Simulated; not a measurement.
How long does PBE0 take for C4H11Cl3InN?

C4H11Cl3InN has 20 atoms, and is taken here with a charge of +1 and with spin multiplicity 2. A run at the PBE0-D4/def2-TZVP level (382 basis functions) needed 67 s, on 4 threads of an Intel Xeon Platinum 8488C (Sapphire Rapids). Every run below took under five minutes.

Neighbour distances include: In–Cl 2.38 Å, In–N 2.33 Å, C–N 1.48 to 1.50 Å, C–C 1.52 Å. Single points, run with an electronic-structure code. Settings: def2-TZVP (382 functions); unrestricted; no search from other starts; core potential. Hardware for each run: 4 threads of an Intel Xeon Platinum 8488C (Sapphire Rapids).

Method   Energy (hartree)  Wall time  Notes
PBE-D4   −1783.65222       29 s       started from an earlier run
PBE0-D4  −1783.77191       67 s

No cost ratio is given, since the runs differ in settings.

The PBE0-D4 run was launched with:
    dft run in.yaml --threads 4 --pin off --events-out ev --progress --plain --max-ram 6963MiB

Each time is the wall time of a single run on a host shared with other jobs, which makes it rough. The program was a development build of December 2026, and later builds may differ in speed. The results hold for the settings shown, and need not be converged.
